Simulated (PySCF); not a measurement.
# How long does CCSD(T) take for C2H5?

C2H5 has 7 atoms, and is taken here as neutral and with spin multiplicity 2. A run at the CCSD(T)/ma-def2-TZVP level (100 basis functions) finished in 2.0 min in PySCF, on 1 thread of an Arm Neoverse V1.

Neighbour distances: C–C 1.38 Å, C–H 1.10 to 1.32 Å. Single points, run with PySCF 2.14.0 (with in-house routines). Settings: ma-def2-TZVP (100 functions); unrestricted. Hardware for each run: 1 thread of an Arm Neoverse V1.

| Method | Energy (hartree) | Correlation energy (hartree) | Dipole (D) | Wall time | Notes |
| --- | --- | --- | --- | --- | --- |
| OPBE | −79.08270 | – | 0.61 | 3.0 s | density fitting |
| PBE-D3(BJ) | −78.99592 | – | 0.61 | 3.0 s | density fitting |
| TPSS-D3(BJ) | −79.12834 | – | 0.58 | 6.9 s | density fitting |
| HF | −78.52883 | – | 0.58 | 0.61 s | density fitting |
| B3LYP-D3(BJ) | −79.11863 | – | 0.61 | 1.9 s | density fitting |
| PBE0-D3(BJ) | −79.00859 | – | 0.62 | 1.8 s | density fitting |
| MP2 | −78.86434 | −0.33550 | – | 2.8 s | 2 frozen orbitals |
| CCSD(T) | −78.90887 | −0.38002 | – | 2.0 min | 2 frozen orbitals |

No ratio to PBE-D3(BJ) is drawn for the higher levels, because of different settings or a very short run. MP2 gives 88 % of the correlation energy of CCSD(T).

Each time is the wall time of a single run on a shared host, where other jobs can slow it. Results belong to these settings; their convergence is not shown here.
